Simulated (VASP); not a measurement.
# Timings for PrCoGe3: PBE and r²SCAN

The system is a crystal of composition PrCoGe3. A run at the r²SCAN+rVV10 level (5 atoms, 10×10×10 k mesh) needed 28 min in VASP, with 4 MPI ranks on an Intel Xeon 6975P-C (Granite Rapids).

Cell: 5 atoms, space group I4mm, edges of 5.757 Å, angles of 136.4°, 136.4° and 63.3°, 17.91 Å³ per atom. Single point with forces, stress and populations, computed with VASP 6.6.1. Settings: plane waves to 520 eV with PAW (Co, Ge_d, Pr); a 10×10×10 k mesh; spin-polarised. r²SCAN+rVV10 took 28 min with 4 MPI ranks on an Intel Xeon 6975P-C (Granite Rapids). Result: no gap, pressure 0.0 GPa, largest force 0.088 eV/Å, net moment 2.14 μB.

The time of r²SCAN+rVV10 includes a first step with PBE, which took 12 min.

Another cell: 10 atoms, edges of 5.839, 5.839 and 6.126 Å, angles of 90°, 90° and 116.5°, 18.68 Å³ per atom. Single point with forces, stress and populations, computed with VASP 6.6.1. Settings: plane waves to 600 eV with PAW (Co, Ge_d, Pr); a 3×3×3 k mesh; spin-polarised. PBE+U (U = 6 eV on Pr) took 82 min with 1 MPI rank on an Intel Xeon Platinum 8559C (Emerald Rapids). Result: no gap, pressure −0.4 GPa, largest force 0.129 eV/Å.

Each step of the r²SCAN+rVV10 run was launched with `mpirun -np 4 vasp_std > vasp.out`.

Each time is the wall time of a single run on a host shared with other jobs, which makes it rough. Some runs may not have reached the lowest state. Results belong to these settings; their convergence is not shown here.
